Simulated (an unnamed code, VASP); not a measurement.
# Timings for NbHg2Sb3: r²SCAN

The system is a crystal of composition NbHg2Sb3. A relaxation of cell and atoms at the r²SCAN+rVV10 level (6 atoms, 6×6×6 k mesh) needed 2.4 min in the unnamed code, on 2 threads of an AMD EPYC 7R13 (Zen 3).

Starting cell: 6 atoms, space group P6/mmm, edges of 5.942, 5.942 and 5.110 Å, angles of 90°, 90° and 120°, 26.04 Å³ per atom. Relaxation of cell and atoms, run with the unnamed code. Settings: plane waves to 500 eV with PAW; a 6×6×6 k mesh; no spin polarisation. r²SCAN+rVV10 took 2.4 min on 2 threads of an AMD EPYC 7R13 (Zen 3). Result: relaxed volume 26.68 Å³/atom, no gap.

The cell is the same as at the start above. Single point with forces, stress and fields on a grid, computed with VASP 6.6.1. Settings: plane waves to 500 eV with PAW (Hg, Nb_sv, Sb); a 6×6×6 k mesh; no spin polarisation; PBEsol. Result: no gap, pressure 0.2 GPa.

The r²SCAN+rVV10 run was launched with `dft run input.yaml --threads 2 --pin off --max-ram 20275MiB --backend cpu --events-out ev --progress --plain --runs-dir out`.

Each time is the wall time of a single run on a host shared with other jobs, which makes it rough. The times of the unnamed code are those of a development build of December 2026. Results belong to these settings; their convergence is not shown here.
